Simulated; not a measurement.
# What PBE and B2PLYP cost for C8H5

C8H5 has 13 atoms, and is taken here with a charge of +1 and with spin multiplicity 1. A run at the B2PLYP/def2-TZVPP level needed 20 s, on 4 threads of an Arm Neoverse N1.

Neighbour distances: C–C 1.31 to 1.45 Å, C–H 1.08 to 1.09 Å. Single points, run with an electronic-structure code. Settings: def2-TZVPP. Each one ran with 4 threads of an Arm Neoverse N1.

| Method | Energy (hartree) | Wall time | Notes |
| --- | --- | --- | --- |
| LDA | −304.60496 | 8.8 s |  |
| PBE-D4 | −307.07401 | 13 s |  |
| r²SCAN-D4 | −307.27867 | 20 s |  |
| B3LYP-D4 | −307.49052 | 8.6 s |  |
| PBE0-D4 | −307.08980 | 8.0 s |  |
| ωB97M-V | −307.34282 | 30 s |  |
| B2PLYP | −307.19218 | 20 s | 8 frozen orbitals |

With matching settings and hardware, r²SCAN-D4 took about 1.5 times as long as PBE-D4, ωB97M-V about 2.3 times and B2PLYP about 1.5 times.

The B2PLYP run was launched with `dft run input.yaml --threads 4 --pin off --max-ram 10240MiB --backend cpu --events-out ev --progress --plain --runs-dir out`.

Each time is the wall time of a single run on a host shared with other jobs, which makes it rough. The program was a development build of December 2026, and later builds may differ in speed. Unless noted, its times include a search for a lower state from other starts. The results hold for the settings shown, and need not be converged.
